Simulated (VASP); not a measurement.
The cost of calculations on InGaSe

The system is a crystal of composition InGaSe. A run at the r²SCAN level (3 atoms, 12×12×8 k mesh) needed 7.2 min in VASP, with 1 MPI rank on an Intel Xeon. Every run below took under ten minutes.

Cell: 3 atoms, space group P3m1, edges of 4.058, 4.058 and 5.354 Å, angles of 90°, 90° and 120°, 25.44 Å³ per atom. Single points with forces and stress, computed with VASP 6.6.1. Settings: a 12×12×8 k mesh; no spin polarisation. Hardware for each run: 1 MPI rank on an Intel Xeon.

Method  Basis                         Gap (eV)  Pressure (GPa)  Largest force (eV/Å)  Wall time
PBE     PAW (Ga_d, In_d, Se), 500 eV  none      0.0             0.002                 2.2 min
r²SCAN  PAW (Ga_d, In_d, Se), 550 eV  none      −1.6            0.022                 7.2 min

No ratio is drawn from the two times, since the runs differ in settings. The time of r²SCAN includes a first step with PBE, which took 1.7 min.

Each step of the r²SCAN run was launched with:
    mpirun -np 1 vasp_std > vasp.out

Times are wall-clock times, each measured once on a host shared with other jobs, which makes it rough. The results hold for the settings shown, and need not be converged.
